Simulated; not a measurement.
# Timings for GeSbNHCl: HF and r²SCAN

GeSbNHCl (SMILES [Cl][Sb-][N+]#[GeH]) has 5 atoms, and is taken here as neutral and with spin multiplicity 3, which need not be its ground state. A run at the r²SCAN-D4/def2-SVP level (95 basis functions) finished in 8.1 s, on 1 thread of an AMD EPYC 7R43 (Zen 3). Every run below took under a minute.

Neighbour distances: Sb–Cl 2.37 Å, Sb–N 1.96 Å, Ge–N 1.70 Å, Ge–H 1.63 Å. Single points, computed with an electronic-structure code. Settings: unrestricted. Each run used 1 thread of an AMD EPYC 7R43 (Zen 3).
- r²SCAN-D4 (def2-SVP, 95 functions; no search from other starts; core potential): 8.1 s; energy −2832.35120 hartree
- HF (STO-3G, 60 functions): 11 s; energy −8812.02723 hartree

No cost ratio is given, since the runs differ in settings.

The r²SCAN-D4/def2-SVP run was launched with `dft run input.yaml --threads 1 --pin off --max-ram 2610MiB --events-out events.jsonl --progress --plain --runs-dir runs`.

Each time is the wall time of a single run on a shared host, where other jobs can slow it. The program was a development build of December 2026, and later builds may differ in speed. Unless noted, its times include a search for a lower state from other starts. Results belong to these settings; their convergence is not shown here.
